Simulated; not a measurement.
# The cost of calculations on Si5

Si5 has 5 atoms, and is taken here with a charge of −1 and with spin multiplicity 2. A run at the PBE0-D4/def2-TZVPD level (215 basis functions) needed 40 s, on 4 threads of an Arm Neoverse V2, building on an earlier run.

Neighbour distances: Si–Si 2.39 to 2.56 Å. Single points, computed with an electronic-structure code. Settings: def2-TZVPD (215 functions); unrestricted; no search from other starts; started from an earlier run. Each run used 4 threads of an Arm Neoverse V2.

| Method | Energy (hartree) | Wall time |
| --- | --- | --- |
| PBE-D4 | −1446.82715 | 40 s |
| r²SCAN-D4 | −1447.40069 | 72 s |
| PBE0-D4 | −1446.93722 | 40 s |

No ratio to PBE-D4 is drawn for r²SCAN-D4 or PBE0-D4, because of a start from an earlier run.

The PBE0-D4 run was launched with `dft run in.yaml --threads 4 --pin off --events-out ev --progress --plain --max-ram 3916MiB`.

Times are wall-clock times, each measured once on a host shared with other jobs, which makes it rough. The times of the program are those of a development build of December 2026. The results hold for the settings shown, and need not be converged.
